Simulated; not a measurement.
The cost of calculations on Ag5Te2

Ag5Te2 has 7 atoms, and is taken here with a charge of +1 and with spin multiplicity 1. A run at the RPA@PBE/def2-TZVP level (300 basis functions) took 41 s, on 4 threads of an Arm Neoverse V1, building on an earlier run. Every run below took under a minute.

Neighbour distances: Ag–Te 2.64 to 3.38 Å, Ag–Ag 2.80 to 2.96 Å. Single points, run with an electronic-structure code. Settings: no search from other starts. Each run used 4 threads of an Arm Neoverse V1.

Method      Basis                      Energy (hartree)  Correlation energy (hartree)  HOMO–LUMO gap (eV)  Wall time  Notes
LDA         def2-TZVP (300 functions)  −1269.03665       –                             1.09                5.5 s      core potential; started from an earlier run
revPBE-D4   def2-TZVP (300 functions)  −1271.45960       –                             1.14                10 s       core potential; started from an earlier run
r²SCAN-D4   def2-TZVP (300 functions)  −1271.51766       –                             1.32                19 s       core potential; started from an earlier run
HF          STO-3G (189 functions)     −38827.29824      –                             7.23                28 s
PBE0-D4     def2-TZVP (300 functions)  −1271.06032       –                             2.61                21 s       core potential; started from an earlier run
r²SCANh-D4  def2-TZVP (300 functions)  −1271.41186       –                             1.89                28 s       core potential; started from an earlier run
MP2         def2-TZVP (300 functions)  −1267.96696       −3.35729                      –                   26 s       8 frozen orbitals; core potential; started from an earlier run
RPA@PBE     def2-TZVP (300 functions)  −1268.73178       −4.28505                      –                   41 s       8 frozen orbitals; core potential; started from an earlier run

No ratio to LDA/def2-TZVP is drawn for the higher levels, because of a start from an earlier run.

The RPA@PBE/def2-TZVP run was launched with:
    dft run in.yaml --threads 4 --pin off --events-out ev --progress --plain --max-ram 4787MiB

Times are wall-clock times, each measured once on a shared host, where other jobs can slow it. The times of the program are those of a development build of December 2026. Results belong to these settings; their convergence is not shown here.
